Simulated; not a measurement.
# The cost of calculations on C2H9PSi2

C2H9PSi2 has 14 atoms, and is taken here as neutral and with spin multiplicity 1. A run at the CCSD(T)/def2-SVP level (127 basis functions) needed 26 s, on 2 threads of an Arm Neoverse N1.

Neighbour distances include: Si–P 2.28 Å, Si–Si 2.66 Å, Si–C 1.91 Å, P–H 1.43 Å. Single points, computed with an electronic-structure code. Each run used 2 threads of an Arm Neoverse N1.

| Method | Basis | Energy (hartree) | Correlation energy (hartree) | HOMO–LUMO gap (eV) | Dipole (D) | Wall time | Notes |
| --- | --- | --- | --- | --- | --- | --- | --- |
| PBE0 | def2-SVPD (184 functions) | −1001.16560 | – | 7.27 | 0.80 | 14 s | also forces |
| MP2 | def2-TZVPP (314 functions) | −1000.39802 | −0.74804 | – | – | 21 s | 17 frozen orbitals |
| CCSD(T) | def2-SVP (127 functions) | −999.93361 | −0.69638 | – | – | 26 s | 17 frozen orbitals |

No ratio to PBE0/def2-SVPD is drawn for MP2/def2-TZVPP or CCSD(T)/def2-SVP, since the runs differ in settings.

Another geometry was used too. Neighbour distances include: Si–P 2.25 Å, Si–Si 2.76 Å, Si–C 1.92 Å, P–H 1.38 Å. Single point, computed with an electronic-structure code. Settings: def2-SVP (127 functions); no search from other starts. r²SCAN-D4 took 5.1 s on 2 threads of an Arm Neoverse N1. Result: energy −1001.49432 hartree.

The CCSD(T)/def2-SVP run was launched with `dft run input.yaml --threads 2 --pin off --max-ram 4350MiB --events-out events.jsonl --progress --plain --runs-dir runs`.

Times are wall-clock times, each measured once on a shared host, where other jobs can slow it. The times of the program are those of a development build of December 2026. Unless noted, its times include a search for a lower state from other starts. The results hold for the settings shown, and need not be converged.
